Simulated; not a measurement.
What PBE and PBE0 cost for Cs2ZrF6

The system is a crystal of composition Cs2ZrF6. A run at the PBE0 level (9 atoms, 6×6×2 k mesh) finished in 69 s, on 4 threads of an Intel Xeon 6975P-C (Granite Rapids). Every run below took under five minutes.

Starting cell: 9 atoms, space group P-3m1, edges of 6.410, 6.410 and 5.010 Å, angles of 90°, 90° and 120°, 19.81 Å³ per atom. Relaxations of cell and atoms, computed with an electronic-structure code. Settings: no spin polarisation.

Method  Basis                         k mesh  Relaxed volume (Å³/atom)  Gap (eV)  Wall time  Hardware
PBE     PAW, 420 eV                   3×3×4   21.03                     6.95      9.6 s      1 thread, AMD EPYC 9R45 (Zen 5)
r²SCAN  PAW (an earlier set), 500 eV  6×6×6   19.63                     7.71      36 s       4 threads, Intel Xeon 6975P-C (Granite Rapids)

No ratio is drawn from the two times, since the runs differ in hardware and settings.

Another cell: 9 atoms, space group P-3m1, edges of 6.403, 6.403 and 4.974 Å, angles of 90°, 90° and 120°, 19.63 Å³ per atom. Single point with forces, stress, DOS, Bader charges, populations and fields on a grid, run with an electronic-structure code. Settings: plane waves to 420 eV with PAW (an earlier set); a 6×6×2 k mesh; no spin polarisation. PBE0 took 69 s on 4 threads of an Intel Xeon 6975P-C (Granite Rapids). Result: gap 10.01 eV, pressure 0.3 GPa, largest force 0.195 eV/Å.

The PBE0 run was launched with:
    dft run input.yaml --threads 4 --pin off --max-ram 10240MiB --backend cpu --events-out ev --progress --plain --runs-dir out

Times are wall-clock times, each measured once on a shared host, where other jobs can slow it. The program was a development build of December 2026, and later builds may differ in speed. Gaps are read on the k mesh, which can miss the band edges. Results belong to these settings; their convergence is not shown here.
